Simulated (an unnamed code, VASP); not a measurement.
# How long does HSE06 take for B4C?

The system is a crystal of composition B4C. A run at the HSE06 level (15 atoms, 4×4×4 k mesh) took 57 s in the unnamed code, on one NVIDIA H100 GPU and 2 threads of an AMD EPYC 7R13 (Zen 3).

Cell: 15 atoms, space group R-3m, edges of 5.175 Å, angles of 65.9°, 7.37 Å³ per atom. Single points with forces, stress and bands on a path, run with the unnamed code. Settings: no spin polarisation. Hardware for each run: one NVIDIA H100 GPU and 2 threads of an AMD EPYC 7R13 (Zen 3).

| Method | Basis | k mesh | Gap (eV) | Pressure (GPa) | Largest force (eV/Å) | Wall time | Notes |
| --- | --- | --- | --- | --- | --- | --- | --- |
| PBE | PAW, 420 eV | 6×6×6 | 1.57 | 1.8 | 0.355 | 13 s | also fields on a grid |
| r²SCAN | PAW, 500 eV | 6×6×6 | 1.81 | 0.0 | 0.003 | 16 s |  |
| HSE06 | PAW, 420 eV | 4×4×4 | 2.54 | −2.0 | 0.082 | 57 s |  |
| PBE0 | PAW, 420 eV | 4×4×4 | 3.26 | −2.1 | 0.095 | 57 s | also fields on a grid |

No ratio to PBE is drawn for r²SCAN, HSE06 or PBE0, since the runs differ in settings.

Starting cell: 15 atoms, space group R-3m, edges of 5.176 Å, angles of 65.9°, 7.38 Å³ per atom. Relaxations of cell and atoms, computed with VASP 6.6.1. Settings: no spin polarisation.

| Method | Basis | k mesh | Relaxed volume (Å³/atom) | Gap (eV) | Hardware |
| --- | --- | --- | --- | --- | --- |
| PBEsol | PAW (B, C), 600 eV | 9×9×9 | 7.33 | 1.46 | 1 MPI rank, Intel Xeon (Emerald Rapids) |
| r²SCAN | PAW (B, C), 660 eV | 6×6×6 | 7.38 | 1.83 | 1 MPI rank, AMD EPYC (Zen 5) |

r²SCAN includes a first relaxation with PBE.

Each step of the r²SCAN (VASP) run was launched with `mpirun -np 1 vasp_std > vasp.out`.

Times are wall-clock times, each measured once on a host shared with other jobs, which makes it rough. Other jobs may have used the GPU too. The unnamed code was a development build of December 2026, and later builds may differ in speed. Gaps are read on the k mesh, which can miss the band edges. The results hold for the settings shown, and need not be converged.
